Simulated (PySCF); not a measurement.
The cost of calculations on HClF

HClF (SMILES F[ClH+]) has 3 atoms, and is taken here with a charge of +1 and with spin multiplicity 1. A run at the CCSD(T)/aug-cc-pVTZ level (119 basis functions) took 37 s in PySCF, on 1 thread of an Arm Neoverse V2.

Neighbour distances: Cl–F 1.60 Å, Cl–H 1.33 Å. Single points, computed with PySCF 2.14.0 (with in-house routines).

Method         Basis                        Energy (hartree)  Correlation energy (hartree)  HOMO–LUMO gap (eV)  Wall time  Hardware                         Notes
PBE-D3(BJ)     def2-TZVP (74 functions)     −559.94521        –                             3.59                1.0 s      1 thread, AMD EPYC 7B13 (Zen 3)  density fitting
r²SCAN-D3(BJ)  def2-TZVP (74 functions)     −560.14478        –                             4.21                1.6 s      1 thread, AMD EPYC 7B13 (Zen 3)  density fitting
HF             aug-cc-pVTZ (119 functions)  −559.09814        –                             15.93               0.29 s     1 thread, Arm Neoverse V2        density fitting
B3LYP-D3(BJ)   def2-TZVP (74 functions)     −560.23277        –                             6.13                0.51 s     1 thread, AMD EPYC 7B13 (Zen 3)  density fitting
HSE06          def2-TZVP (74 functions)     −559.99791        –                             5.93                1.3 s      1 thread, AMD EPYC 7B13 (Zen 3)  density fitting
PBE0-D3(BJ)    aug-cc-pVTZ (119 functions)  −559.97290        –                             6.80                0.97 s     1 thread, AMD EPYC 7B13 (Zen 3)  density fitting
MP2            aug-cc-pVTZ (119 functions)  −559.55759        −0.45936                      –                   2.2 s      1 thread, Arm Neoverse V2        6 frozen orbitals
CCSD(T)        aug-cc-pVTZ (119 functions)  −559.59510        −0.49687                      –                   37 s       1 thread, Arm Neoverse V2        6 frozen orbitals

No ratio to PBE-D3(BJ)/def2-TZVP is drawn for the higher levels, because of different hardware or settings or a very short run. MP2/aug-cc-pVTZ gives 92 % of the correlation energy of CCSD(T)/aug-cc-pVTZ.

Times are wall-clock times, each measured once on a shared host, where other jobs can slow it. The results hold for the settings shown, and need not be converged.
